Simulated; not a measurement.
Timings for C4H5B2Cl: HF and r²SCAN

C4H5B2Cl (SMILES BB1C=CC=C1Cl) has 12 atoms, and is taken here as neutral and with spin multiplicity 1. A run at the r²SCAN-D4/def2-SVP level (127 basis functions) took 1.8 s, on 2 threads of an Intel Xeon 6975P-C (Granite Rapids). Every run below took under ten seconds.

Neighbour distances include: C–Cl 1.72 Å, C–C 1.34 to 1.47 Å, B–C 1.58 to 1.60 Å, B–B 1.61 Å. Single points, run with an electronic-structure code. Each run used 2 threads of an Intel Xeon 6975P-C (Granite Rapids).

Method     Basis                     Energy (hartree)  HOMO–LUMO gap (eV)  Wall time  Notes
r²SCAN-D4  def2-SVP (127 functions)  −664.77850        1.80                1.8 s      no search from other starts
HF         STO-3G (44 functions)     −655.75928        –                   0.29 s

No ratio is drawn from the two times, since the runs differ in settings.

The r²SCAN-D4/def2-SVP run was launched with:
    dft run input.yaml --threads 2 --pin off --max-ram 5220MiB --events-out events.jsonl --progress --plain --runs-dir runs

Times are wall-clock times, each measured once on a host shared with other jobs, which makes it rough. The times of the program are those of a development build of December 2026. Unless noted, its times include a search for a lower state from other starts. The results hold for the settings shown, and need not be converged.
